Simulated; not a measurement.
The cost of calculations on C2H6ClInO

C2H6ClInO has 11 atoms, and is taken here as neutral and with spin multiplicity 3, which need not be its ground state. A run at the HSE06/def2-TZVPD level (270 basis functions) took 33 s, on 4 threads of an Arm Neoverse V2. Every run below took under a minute.

Neighbour distances include: In–Cl 2.96 Å, In–C 2.20 Å, C–Cl 1.81 Å, C–O 1.39 to 1.40 Å. Single point, run with an electronic-structure code. Settings: STO-3G (57 functions); restricted open-shell; scalar-relativistic. RPA@PBE (26 frozen orbitals) took 7.5 s on 4 threads of an Arm Neoverse V2. Result: energy −6387.09990 hartree, correlation energy −0.44605 hartree.

Another geometry was used too. Neighbour distances include: In–C 2.34 Å, C–Cl 1.79 Å, C–O 1.41 to 1.49 Å, In–H 1.82 to 2.05 Å. No bond of normal length joins C2H5ClInO and H, which come within 1.46 Å. The geometry need not be a minimum. Single point with forces, computed with an electronic-structure code. Settings: def2-TZVPD (270 functions); unrestricted; core potential. HSE06 took 33 s on 4 threads of an Arm Neoverse V2. Result: energy −804.66735 hartree, dipole 3.72 D.

The HSE06/def2-TZVPD run was launched with:
    dft run in.yaml --threads 4 --pin off --events-out ev --progress --plain --max-ram 10444MiB

Times are wall-clock times, each measured once on a shared host, where other jobs can slow it. The times of the program are those of a development build of December 2026. Unless noted, its times include a search for a lower state from other starts. Results belong to these settings; their convergence is not shown here.
